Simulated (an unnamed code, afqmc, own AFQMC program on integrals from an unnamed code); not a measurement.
# How long does CCSDT(Q) take for CuSiH3?

CuSiH3 has 5 atoms, and is taken here with a charge of +1 and with spin multiplicity 2. A run at the CCSDT(Q)/def2-SVP level (64 basis functions) finished in 21 s in the unnamed code, on one NVIDIA H100 GPU and 2 threads of an AMD EPYC 7R13 (Zen 3).

Neighbour distances: Cu–Si 2.44 Å, Si–H 1.48 Å. Single points, run with the unnamed code. Settings: def2-SVP (64 functions); unrestricted.

| Method | Energy (hartree) | Correlation energy (hartree) | Wall time | Hardware | Notes |
| --- | --- | --- | --- | --- | --- |
| LDA | −1927.17800 | – | 2.5 s | 1 thread, AMD EPYC 7R13 (Zen 3) |  |
| PBE | −1930.74873 | – | 5.5 s | 1 thread, AMD EPYC 7R13 (Zen 3) |  |
| r²SCAN | −1931.11273 | – | 21 s | 1 thread, AMD EPYC 7R13 (Zen 3) | also forces |
| HF | −1929.01722 | – | 9.5 s | 1 thread, AMD EPYC 7R13 (Zen 3) |  |
| B3LYP | −1931.22841 | – | 3.1 s | 1 thread, AMD EPYC 7R13 (Zen 3) |  |
| PBE0 | −1930.78931 | – | 3.2 s | 1 thread, AMD EPYC 7R13 (Zen 3) | also forces |
| ωB97M-V | −1931.03300 | – | 14 s | 1 thread, AMD EPYC 7R13 (Zen 3) | also forces |
| B2PLYP | −1930.69173 | – | 3.8 s | 1 thread, AMD EPYC 7R13 (Zen 3) | 14 frozen orbitals |
| RPA@PBE | −1929.54956 | −0.57787 | 7.0 s | 1 thread, AMD EPYC 7R13 (Zen 3) | 14 frozen orbitals |
| CCSD(T) | −1929.40537 | −0.38816 | 66 s | 1 thread, AMD EPYC 7R13 (Zen 3) | 14 frozen orbitals; also forces |
| CCSDT(Q) | −1929.40380 | −0.38658 | 21 s | 1 × NVIDIA H100 + 2 threads, AMD EPYC 7R13 (Zen 3) | 14 frozen orbitals |

No ratio to PBE is drawn for the higher levels, because of different hardware or settings or searches for a lower state. CCSDT(Q) lies 1.57 millihartree above CCSD(T).

Another geometry was used too. Neighbour distances: Cu–Si 2.26 Å, Si–H 1.49 Å. Single point, run with afqmc (an in-house AFQMC program). Settings: def2-TZVP (100 functions); unrestricted; 17 correlated electrons; integrals made beforehand. AFQMC/CISD (phaseless, with the CISD trial state; statistical error 0.23 millihartree) result: energy −1929.83107 hartree.

The CCSDT(Q)/def2-SVP run was launched with `dft run in.yaml --threads 2 --pin off --events-out ev --progress --plain --max-ram 24576MiB --backend cuda --devices 0, --max-vram 18GiB`.

Times are wall-clock times, each measured once on a host shared with other jobs, which makes it rough. Other jobs may have used the GPU too. The times of the unnamed code are those of a development build of December 2026. Unless noted, its times include a search for a lower state from other starts. The results hold for the settings shown, and need not be converged.
